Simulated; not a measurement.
# The cost of calculations on CH4S2Si

CH4S2Si (SMILES S=C[SiH2]S) has 8 atoms, and is taken here as neutral and with spin multiplicity 1. A run at the CCSD(T)/def2-TZVPP level (213 basis functions) took 65 s, on 2 threads of an Arm Neoverse V2. Every run below took under five minutes.

Neighbour distances include: Si–S 2.14 Å, C–S 1.61 Å, Si–C 1.88 Å, S–H 1.34 Å. Single points, computed with an electronic-structure code. Each run used 2 threads of an Arm Neoverse V2.

| Method | Basis | Energy (hartree) | Correlation energy (hartree) | HOMO–LUMO gap (eV) | Dipole (D) | Wall time | Notes |
| --- | --- | --- | --- | --- | --- | --- | --- |
| BLYP-D4 | def2-TZVPP (213 functions) | −1126.42748 | – | 1.54 | – | 2.6 s |  |
| revPBE-D4 | def2-TZVPP (213 functions) | −1126.24195 | – | 1.53 | – | 2.6 s |  |
| B97M-V | def2-TZVPP (213 functions) | −1126.15913 | – | 1.93 | – | 11 s |  |
| r²SCAN-D4 | def2-TZVPP (213 functions) | −1126.33092 | – | 1.78 | 0.65 | 6.5 s | also forces |
| HSE06-D4 | def2-TZVPP (213 functions) | −1125.96710 | – | 2.84 | – | 4.3 s |  |
| PBE0-D4 | def2-TZVPP (213 functions) | −1125.99107 | – | 3.62 | – | 3.8 s |  |
| ωB97X-V | def2-TZVPP (213 functions) | −1126.25453 | – | 8.18 | – | 9.5 s |  |
| B2PLYP | def2-TZVPP (213 functions) | −1126.02504 | – | – | – | 6.5 s | 16 frozen orbitals |
| MP2 | def2-QZVPP (387 functions) | −1124.95310 | −0.67831 | – | – | 21 s | 16 frozen orbitals |
| RPA@PBE | def2-TZVPP (213 functions) | −1125.27620 | −1.09023 | – | – | 5.5 s | 16 frozen orbitals |
| CCSD(T) | def2-TZVPP (213 functions) | −1124.95685 | −0.71530 | – | – | 65 s | 16 frozen orbitals |

At the same numerical settings on the same kind of machine, B2PLYP/def2-TZVPP took about 2.5 times as long as BLYP-D4/def2-TZVPP, RPA@PBE/def2-TZVPP about 2.1 times and CCSD(T)/def2-TZVPP about 25 times. No ratio to BLYP-D4/def2-TZVPP is drawn for r²SCAN-D4/def2-TZVPP or MP2/def2-QZVPP, since the runs differ in settings.

The CCSD(T)/def2-TZVPP run was launched with `dft run in.yaml --threads 2 --pin off --events-out ev --progress --plain --max-ram 4352MiB`.

Times are wall-clock times, each measured once on a shared host, where other jobs can slow it. The program was a development build of December 2026, and later builds may differ in speed. Unless noted, its times include a search for a lower state from other starts. The results hold for the settings shown, and need not be converged.
